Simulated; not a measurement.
# The cost of calculations on Li3SbS4

The system is a crystal of composition Li3SbS4. A run at the r²SCAN level (8 atoms, 4×4×4 k mesh) needed 10 s, on 2 threads of an Arm Neoverse V1.

Cell: 8 atoms, space group P-43m, edges of 6.133 Å, angles of 90°, 28.83 Å³ per atom. Single points with forces, stress and bands on a path, run with an electronic-structure code. Settings: a 4×4×4 k mesh; no spin polarisation. Hardware for each run: 2 threads of an Arm Neoverse V1.

| Method | Basis | Gap (eV) | Pressure (GPa) | Largest force (eV/Å) | Wall time |
| --- | --- | --- | --- | --- | --- |
| PBE | PAW, 420 eV | 2.69 | 0.8 | 0.293 | 4.8 s |
| r²SCAN | PAW, 500 eV | 3.09 | 0.0 | 0.005 | 10 s |

No cost ratio is given, since the runs differ in settings.

The r²SCAN run was launched with `dft run input.yaml --threads 2 --pin off --max-ram 3686MiB --backend cpu --events-out ev --progress --plain --runs-dir out`.

Times are wall-clock times, each measured once on a shared host, where other jobs can slow it. The times of the program are those of a development build of December 2026. Gaps are read on the k mesh, which can miss the band edges. The results hold for the settings shown, and need not be converged.
